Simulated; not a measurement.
# How long does B3LYP take for MgGe?

The system is a crystal of composition MgGe. A run at the B3LYP level (2 atoms, 4×4×4 k mesh) took 4.8 s, on one NVIDIA H100 GPU and 2 threads of an AMD EPYC 7R13 (Zen 3).

Cell: 2 atoms, space group Fm-3m, edges of 3.939 Å, angles of 60°, 21.61 Å³ per atom. Single points with forces and stress, run with an electronic-structure code. Settings: no spin polarisation.

| Method | Basis | k mesh | Gap (eV) | Pressure (GPa) | Wall time | Hardware | Notes |
| --- | --- | --- | --- | --- | --- | --- | --- |
| PBE | PAW, 420 eV | 6×6×6 | none | 0.8 | 0.63 s | 1 thread, Intel Xeon 6975P-C (Granite Rapids) |  |
| r²SCAN | PAW, 500 eV | 8×8×8 | none | −0.5 | 2.1 s | 2 threads, AMD EPYC 9R45 (Zen 5) | also bands on a path, fields on a grid and band characters |
| HF | PAW, 420 eV | 4×4×4 | none | 4.2 | 11 s | 2 threads, Arm Neoverse V1 |  |
| B3LYP | PAW, 420 eV | 4×4×4 | none | 1.4 | 4.8 s | 1 × NVIDIA H100 + 2 threads, AMD EPYC 7R13 (Zen 3) |  |
| PBE0 | PAW, 420 eV | 4×4×4 | none | −0.4 | 7.4 s | 1 × NVIDIA H100 + 2 threads, AMD EPYC 7R13 (Zen 3) |  |
| PBEsol0 | PAW, 420 eV | 4×4×4 | none | −1.6 | 9.5 s | 1 × NVIDIA H100 + 2 threads, AMD EPYC 7R13 (Zen 3) |  |

No ratio to PBE is drawn for the higher levels, since the runs differ in hardware and settings.

The starting cell is the same as above. Relaxations of cell and atoms, run with an electronic-structure code. Settings: plane waves to 420 eV with PAW; no spin polarisation.

| Method | k mesh | Relaxed volume (Å³/atom) | Gap (eV) | Wall time | Hardware | Notes |
| --- | --- | --- | --- | --- | --- | --- |
| PBE | 8×8×8 | 21.95 | none | 2.3 s | 2 threads, Arm Neoverse V2 |  |
| PBE0 | 4×4×4 | 21.45 | none | 35 s | 1 × NVIDIA H100 + 2 threads, AMD EPYC 7R13 (Zen 3) | also fields on a grid |

No cost ratio is given, since the runs differ in hardware and settings.

The r²SCAN run was launched with `dft run input.yaml --threads 2 --pin off --max-ram 5632MiB --backend cpu --events-out ev --progress --plain --runs-dir out`.

Times are wall-clock times, each measured once on a shared host, where other jobs can slow it. Other jobs may have used the GPU too. The times of the program are those of a development build of December 2026. The 4×4×4 mesh is coarse, and a denser one would cost more. The results hold for the settings shown, and need not be converged.
